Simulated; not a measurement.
# AlSi3H2 at 3 levels of theory: results, times and hardware

AlSi3H2 (SMILES [AlH]1[Si]2=[Si][SiH]12) has 6 atoms, and is taken here as neutral and with spin multiplicity 2. A run at the CCSD(T)/def2-SVP level (82 basis functions) took 7.2 s, on 1 thread of an Intel Xeon 6975P-C (Granite Rapids). Every run below took under a minute.

Neighbour distances: Si–Si 2.29 to 2.54 Å, Al–Si 2.37 Å, Si–H 1.50 Å, Al–H 1.58 Å. Single points, run with an electronic-structure code. Settings: unrestricted. Hardware for each run: 1 thread of an Intel Xeon 6975P-C (Granite Rapids).

| Method | Basis | Energy (hartree) | Correlation energy (hartree) | Dipole (D) | Wall time | Notes |
| --- | --- | --- | --- | --- | --- | --- |
| PBE0 | def2-TZVPD (190 functions) | −1111.58490 | – | 1.70 | 14 s | also forces |
| MP2 | def2-TZVPP (196 functions) | −1110.19998 | −0.39148 | – | 16 s | 20 frozen orbitals |
| CCSD(T) | def2-SVP (82 functions) | −1109.80526 | −0.38121 | – | 7.2 s | 20 frozen orbitals |

No ratio to PBE0/def2-TZVPD is drawn for MP2/def2-TZVPP or CCSD(T)/def2-SVP, since the runs differ in settings.

The CCSD(T)/def2-SVP run was launched with `dft run input.yaml --threads 1 --pin off --max-ram 2610MiB --events-out events.jsonl --progress --plain --runs-dir runs`.

Times are wall-clock times, each measured once on a host shared with other jobs, which makes it rough. The program was a development build of December 2026, and later builds may differ in speed. Unless noted, its times include a search for a lower state from other starts. The results hold for the settings shown, and need not be converged.
